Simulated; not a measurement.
C2H2LiP at 2 levels of theory: results, times and hardware

C2H2LiP (SMILES [Li][P]1C=C1) has 6 atoms, and is taken here as neutral and with spin multiplicity 1. A run at the r²SCAN-D4/def2-SVP level (65 basis functions) finished in 1.2 s, on 2 threads of an Arm Neoverse V1.

Neighbour distances: C–P 1.87 Å, Li–P 2.28 Å, C–C 1.30 Å, C–H 1.07 Å. Single points, computed with an electronic-structure code. Each run used 2 threads of an Arm Neoverse V1.

Method     Basis                    Energy (hartree)  Wall time  Notes
r²SCAN-D4  def2-SVP (65 functions)  −425.93296        1.2 s      no search from other starts
HF         STO-3G (26 functions)    −420.08829        0.10 s

No cost ratio is given, since the runs differ in settings.

The r²SCAN-D4/def2-SVP run was launched with:
    dft run input.yaml --threads 2 --pin off --max-ram 4350MiB --events-out events.jsonl --progress --plain --runs-dir runs

Each time is the wall time of a single run on a shared host, where other jobs can slow it. The times of the program are those of a development build of December 2026. Unless noted, its times include a search for a lower state from other starts. The results hold for the settings shown, and need not be converged.
